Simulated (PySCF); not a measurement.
# Timings for C8H8O: PBE0 and HSE06

C8H8O (SMILES C#Cc1occc1CC) has 17 atoms, and is taken here as neutral and with spin multiplicity 1. An NMR calculation at the HSE06/pcSseg-1 level (193 basis functions) needed 80 s in PySCF, on 1 thread of an Intel Xeon Platinum 8488C (Sapphire Rapids). Every run below took under five minutes.

Neighbour distances: C–O 1.34 to 1.36 Å, C–C 1.20 to 1.53 Å, C–H 1.05 to 1.09 Å. NMR calculations, run with PySCF 2.14.0 (with in-house routines). Settings: pcSseg-1 (193 functions); density fitting. Each one ran with 1 thread of an Intel Xeon Platinum 8488C (Sapphire Rapids).
- HSE06: 80 s; mean C shielding 90.1 ppm, mean H shielding 28.43 ppm, HOMO–LUMO gap 4.88 eV
- PBE0 (also field gradients and fields on a grid): 36 s; mean C shielding 91.0 ppm, mean H shielding 28.43 ppm, HOMO–LUMO gap 5.64 eV

No cost ratio is given, since the runs differ in settings.

Each time is the wall time of a single run on a shared host, where other jobs can slow it. The results hold for the settings shown, and need not be converged.
